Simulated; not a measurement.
# Timings for C3H3BBe: HF and r²SCAN

C3H3BBe has 8 atoms, and is taken here as neutral and with spin multiplicity 1. A run at the r²SCAN-D4/def2-SVP level (80 basis functions) needed 2.1 s, on 2 threads of an Intel Xeon at 2.5 GHz (Skylake/Cascade Lake). Every run below took under ten seconds.

Neighbour distances include: C–C 1.35 to 1.45 Å, B–C 1.36 Å, Be–C 1.66 to 1.92 Å, C–H 1.08 to 1.09 Å. Single points, run with an electronic-structure code. Each run used 2 threads of an Intel Xeon at 2.5 GHz (Skylake/Cascade Lake).
- r²SCAN-D4 (def2-SVP, 80 functions; no search from other starts): 2.1 s; energy −155.36314 hartree, HOMO–LUMO gap 2.47 eV
- HF (STO-3G, 28 functions): 0.33 s; energy −152.58467 hartree

No cost ratio is given, since the runs differ in settings.

The r²SCAN-D4/def2-SVP run was launched with `dft run input.yaml --threads 2 --pin off --max-ram 4350MiB --events-out events.jsonl --progress --plain --runs-dir runs`.

Times are wall-clock times, each measured once on a host shared with other jobs, which makes it rough. The program was a development build of December 2026, and later builds may differ in speed. Unless noted, its times include a search for a lower state from other starts. The results hold for the settings shown, and need not be converged.
